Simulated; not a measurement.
# Timings for HoTlS2: PBE and r²SCAN

The system is a crystal of composition HoTlS2. A run at the r²SCAN level (4 atoms, 12×12×12 k mesh) needed 20 min, on 1 thread of an Arm Neoverse V1.

Cell: 4 atoms, space group R-3m, edges of 7.843 Å, angles of 29.5°, 25.86 Å³ per atom. Single points with forces and stress, computed with an electronic-structure code. Settings: spin-polarised.

| Method | Basis | k mesh | Gap (eV) | Pressure (GPa) | Net moment (μB) | Wall time | Hardware | Notes |
| --- | --- | --- | --- | --- | --- | --- | --- | --- |
| PBE | PAW, 420 eV | 8×8×8 | none | 1.1 | 3.96 | 34 s | 2 threads, Intel Xeon at 2.7 GHz |  |
| r²SCAN | PAW, 500 eV | 12×12×12 | 0.63 | 0.2 | 4.00 | 20 min | 1 thread, Arm Neoverse V1 | also populations and analysis of states |

No cost ratio is given, since the runs differ in hardware and settings.

The r²SCAN run was launched with `dft run input.yaml --threads 1 --pin off --max-ram 3072MiB --backend cpu --events-out ev --progress --plain --runs-dir out`.

Times are wall-clock times, each measured once on a host shared with other jobs, which makes it rough. The times of the program are those of a development build of December 2026. With spin, its times can include a search for a lower state. Gaps are read on the k mesh, which can miss the band edges. Some runs may not have reached the lowest state. Results belong to these settings; their convergence is not shown here.
